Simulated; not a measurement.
How long does CCSD(T) take for CBr?

CBr has 2 atoms, and is taken here as neutral and with spin multiplicity 4, which need not be its ground state. A run at the CCSD(T)/def2-QZVPP level (146 basis functions) finished in 31 s, on 1 thread of an Arm Neoverse V2.

Neighbour distances: C–Br 1.82 Å. Single points, run with an electronic-structure code. Settings: def2-QZVPP (146 functions). Each one ran with 1 thread of an Arm Neoverse V2.

Method   Energy (hartree)  Correlation energy (hartree)  Wall time  Notes
BLYP     −2612.09448       –                             5.5 s      unrestricted
PBE      −2611.64532       –                             4.4 s      unrestricted
B97M-V   −2611.61417       –                             18 s       unrestricted
r²SCAN   −2612.05215       –                             10 s       unrestricted
HF       −2610.17051       –                             2.3 s      unrestricted
B3LYP    −2612.10490       –                             6.5 s      unrestricted
PBE0     −2611.73638       –                             2.9 s      unrestricted
ωB97M-V  −2611.91345       –                             9.5 s      unrestricted
B2PLYP   −2611.62968       –                             6.0 s      15 frozen orbitals; unrestricted
CCSD(T)  −2610.45919       −0.29294                      31 s       15 frozen orbitals; restricted open-shell

No ratio to PBE is drawn for the higher levels, because of different settings or searches for a lower state.

The CCSD(T) run was launched with:
    dft run in.yaml --threads 1 --pin off --events-out ev --progress --plain --max-ram 2393MiB

Times are wall-clock times, each measured once on a shared host, where other jobs can slow it. The program was a development build of December 2026, and later builds may differ in speed. Unless noted, its times include a search for a lower state from other starts. Results belong to these settings; their convergence is not shown here.
